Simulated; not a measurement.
# What PBE and CCSD(T) cost for CH4O2SiZn

CH4O2SiZn (SMILES O=C[SiH2][Zn][OH]) has 9 atoms, and is taken here as neutral and with spin multiplicity 1. A run at the CCSD(T)/def2-TZVPP level (255 basis functions) needed 4.3 min, on 4 threads of an Arm Neoverse V1. Every run below took under five minutes.

Neighbour distances include: Zn–Si 2.34 Å, Zn–O 1.78 Å, Si–C 1.93 Å, C–O 1.21 Å. Single points, computed with an electronic-structure code. Hardware for each run: 4 threads of an Arm Neoverse V1.

| Method | Basis | Energy (hartree) | Correlation energy (hartree) | HOMO–LUMO gap (eV) | Dipole (D) | Wall time | Notes |
| --- | --- | --- | --- | --- | --- | --- | --- |
| PBE-D4 | def2-TZVPP (255 functions) | −2259.32519 | – | 2.88 | 1.73 | 3.1 s | also forces |
| r²SCAN-D4 | def2-TZVPP (255 functions) | −2259.80409 | – | 3.34 | 1.84 | 6.5 s | also forces |
| PBE0-D4 | def2-TZVPP (255 functions) | −2259.36447 | – | 5.48 | – | 4.3 s |  |
| ωB97M-V | def2-TZVPP (255 functions) | −2259.76011 | – | 9.98 | 1.92 | 15 s | also forces |
| ωB97X-V | def2-TZVPP (255 functions) | −2259.66086 | – | 10.21 | – | 10 s |  |
| B2PLYP | def2-TZVPP (255 functions) | −2259.41025 | – | – | – | 7.5 s | 17 frozen orbitals |
| MP2 | def2-QZVPP (461 functions) | −2258.15803 | −1.35207 | – | – | 26 s | 17 frozen orbitals |
| CCSD(T) | def2-TZVPP (255 functions) | −2258.02719 | −1.28146 | – | – | 4.3 min | 17 frozen orbitals |

On like hardware and at like settings, r²SCAN-D4/def2-TZVPP took about 2.1 times as long as PBE-D4/def2-TZVPP, and ωB97M-V/def2-TZVPP about 4.9 times. No ratio to PBE-D4/def2-TZVPP is drawn for the other higher levels, since the runs differ in settings.

The CCSD(T)/def2-TZVPP run was launched with `dft run in.yaml --threads 4 --pin off --events-out ev --progress --plain --max-ram 10444MiB`.

Times are wall-clock times, each measured once on a host shared with other jobs, which makes it rough. The program was a development build of December 2026, and later builds may differ in speed. Unless noted, its times include a search for a lower state from other starts. Results belong to these settings; their convergence is not shown here.
